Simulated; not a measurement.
# What PBE and r²SCAN cost for LiZnF3

The system is a crystal of composition LiZnF3. A run at the r²SCAN level (5 atoms, 8×8×8 k mesh) took 21 s, on 1 thread of an Arm Neoverse V2. Every run below took under five minutes.

Cell: 5 atoms, space group I4mm, edges of 5.880 Å, angles of 142.3°, 142.3° and 54.4°, 15.09 Å³ per atom. Single points with forces and stress, run with an electronic-structure code. Settings: an 8×8×8 k mesh; no spin polarisation. Each run used 1 thread of an Arm Neoverse V2.
- PBE (plane waves to 420 eV with PAW; also bands on a path, DOS, Bader charges, populations and fields on a grid): 82 s; gap 4.55 eV, pressure 0.0 GPa, largest force 0.001 eV/Å
- r²SCAN (plane waves to 500 eV with PAW): 21 s; gap 5.20 eV, pressure −3.1 GPa, largest force 0.270 eV/Å

No cost ratio is given, since the runs differ in settings.

The r²SCAN run was launched with `dft run input.yaml --threads 1 --pin off --max-ram 2560MiB --backend cpu --events-out ev --progress --plain --runs-dir out`.

Times are wall-clock times, each measured once on a host shared with other jobs, which makes it rough. The program was a development build of December 2026, and later builds may differ in speed. Gaps are read on the k mesh, which can miss the band edges. The results hold for the settings shown, and need not be converged.
